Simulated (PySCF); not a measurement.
# Timings for C4H3F4O2: revPBE, PBE0 and more

C4H3F4O2 (SMILES O=C([O-])C(F)CC(F)(F)F) has 13 atoms, and is taken here with a charge of −1 and with spin multiplicity 1. An NMR calculation at the PBE0/pcSseg-1 level (185 basis functions) finished in 25 s in PySCF, on 1 thread of an Arm Neoverse V1. Every run below took under a minute.

Neighbour distances: C–F 1.35 to 1.39 Å, C–O 1.22 to 1.23 Å, C–C 1.50 to 1.64 Å, C–H 1.09 to 1.10 Å. NMR calculations with field gradients, computed with PySCF 2.14.0 (with in-house routines). Settings: pcSseg-1 (185 functions); density fitting. Each one ran with 1 thread of an Arm Neoverse V1.
- revPBE: 36 s; mean C shielding 71.7 ppm, mean H shielding 27.80 ppm, HOMO–LUMO gap 5.11 eV
- PBE0: 25 s; mean C shielding 75.9 ppm, mean H shielding 27.84 ppm, HOMO–LUMO gap 7.60 eV
- X3LYP: 35 s; mean C shielding 69.3 ppm, mean H shielding 27.92 ppm, HOMO–LUMO gap 7.08 eV

No ratio to revPBE is drawn for PBE0 or X3LYP, because of different settings or possibly different loads on the hosts.

Each time is the wall time of a single run on a shared host, where other jobs can slow it. The results hold for the settings shown, and need not be converged.
